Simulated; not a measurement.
# Timings for SnSiNH4Cl: HF and r²SCAN

SnSiNH4Cl has 8 atoms, and is taken here as neutral and with spin multiplicity 1. A run at the r²SCAN-D4/def2-SVP level (96 basis functions) took 4.2 s, on 1 thread of an Arm Neoverse V1. Every run below took under ten seconds.

Neighbour distances include: Sn–Cl 2.73 Å, Sn–Si 2.61 Å, Sn–N 2.05 Å, Si–Cl 2.24 Å. Single points, run with an electronic-structure code. Each one ran with 1 thread of an Arm Neoverse V1.

| Method | Basis | Energy (hartree) | HOMO–LUMO gap (eV) | Wall time | Notes |
| --- | --- | --- | --- | --- | --- |
| r²SCAN-D4 | def2-SVP (96 functions) | −1020.90419 | 3.75 | 4.2 s | no search from other starts; core potential |
| HF | STO-3G (54 functions) | −6759.58846 | – | 0.95 s |  |

No cost ratio is given, since the runs differ in settings.

The r²SCAN-D4/def2-SVP run was launched with `dft run input.yaml --threads 1 --pin off --max-ram 2610MiB --events-out events.jsonl --progress --plain --runs-dir runs`.

Each time is the wall time of a single run on a shared host, where other jobs can slow it. The times of the program are those of a development build of December 2026. Unless noted, its times include a search for a lower state from other starts. The results hold for the settings shown, and need not be converged.
